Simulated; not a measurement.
# What HF and r²SCAN cost for InGaNHF2

InGaNHF2 (SMILES [F][Ga][NH][In][F]) has 6 atoms, and is taken here as neutral and with spin multiplicity 3, which need not be its ground state. A run at the r²SCAN-D4/def2-SVP level (105 basis functions) finished in 2.3 s, on 2 threads of an Intel Xeon 6975P-C (Granite Rapids). Every run below took under a minute.

Neighbour distances include: In–F 2.35 Å, In–N 2.38 Å, Ga–F 1.86 Å, Ga–N 2.09 Å. Single points, run with an electronic-structure code. Settings: unrestricted. Hardware for each run: 2 threads of an Intel Xeon 6975P-C (Granite Rapids).
- r²SCAN-D4 (def2-SVP, 105 functions; no search from other starts; core potential): 2.3 s; energy −2369.57000 hartree
- HF (STO-3G, 61 functions): 15 s; energy −7834.20386 hartree

No cost ratio is given, since the runs differ in settings. ⟨S²⟩ of the unrestricted determinant reaches 2.53, against 2.00 for a pure spin state.

The r²SCAN-D4/def2-SVP run was launched with `dft run input.yaml --threads 2 --pin off --max-ram 4350MiB --events-out events.jsonl --progress --plain --runs-dir runs`.

Each time is the wall time of a single run on a shared host, where other jobs can slow it. The program was a development build of December 2026, and later builds may differ in speed. Unless noted, its times include a search for a lower state from other starts. Results belong to these settings; their convergence is not shown here.
